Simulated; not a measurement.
# How long does HSE06 take for ZnIn31As32?

The system is a supercell of composition ZnIn31As32. A run at the HSE06 level (64 atoms, 1×1×1 shifted k mesh) finished in 4.1 min, on one NVIDIA GB300 GPU and 8 threads of an Arm Neoverse V2. Every run below took under five minutes.

Cell: 64 atoms, edges of 12.175 Å, angles of 90°, 28.20 Å³ per atom. Single point with forces, populations and analysis of states, run with an electronic-structure code. Settings: plane waves to 420 eV with PAW; a 1×1×1 shifted k mesh; spin-polarised; symmetry off. HSE06 took 4.1 min on one NVIDIA GB300 GPU and 8 threads of an Arm Neoverse V2. Result: largest force 0.248 eV/Å.

At one k point in this cell, the results of HSE06 may be off.

Starting cell: 64 atoms, edges of 12.175 Å, angles of 90°, 28.20 Å³ per atom. Its atoms' positions may differ from those above. Relaxation of the atoms, computed with an electronic-structure code. Further output: populations. Settings: plane waves to 420 eV with PAW; a 1×1×1 shifted k mesh; spin-polarised; symmetry off. PBEsol took 16 s on one NVIDIA GB300 GPU and 8 threads of an Arm Neoverse V2. Result: no gap, net moment 0.21 μB.

The HSE06 run was launched with `dft run in.yaml --threads 8 --pin off --max-ram 118750MiB --runs-dir r --events-out ev --progress --plain --backend cuda --devices 0,`.

Times are wall-clock times, each measured once on a host shared with other jobs, which makes it rough. Other jobs may have used the GPU too. The times of the program are those of a development build of December 2026. With spin, its times can include a search for a lower state. The 1×1×1 mesh is coarse, and a denser one would cost more. The results hold for the settings shown, and need not be converged.
